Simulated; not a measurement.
What HF and r²SCAN cost for CLiOSb

CLiOSb has 4 atoms, and is taken here as neutral and with spin multiplicity 1. A run at the r²SCAN-D4/def2-SVP level (63 basis functions) needed 1.8 s, on 1 thread of an Arm Neoverse V1. Every run below took under ten seconds.

Neighbour distances: C–Sb 1.88 Å, C–O 1.28 Å, Li–O 1.64 Å, Li–C 2.10 Å. Single points, run with an electronic-structure code. Hardware for each run: 1 thread of an Arm Neoverse V1.

Method     Basis                    Energy (hartree)  Wall time  Notes
r²SCAN-D4  def2-SVP (63 functions)  −361.03002        1.8 s      no search from other starts; core potential
HF         STO-3G (42 functions)    −6369.90473       0.56 s

No cost ratio is given, since the runs differ in settings.

The r²SCAN-D4/def2-SVP run was launched with:
    dft run input.yaml --threads 1 --pin off --max-ram 2610MiB --events-out events.jsonl --progress --plain --runs-dir runs

Times are wall-clock times, each measured once on a shared host, where other jobs can slow it. The program was a development build of December 2026, and later builds may differ in speed. Unless noted, its times include a search for a lower state from other starts. The results hold for the settings shown, and need not be converged.
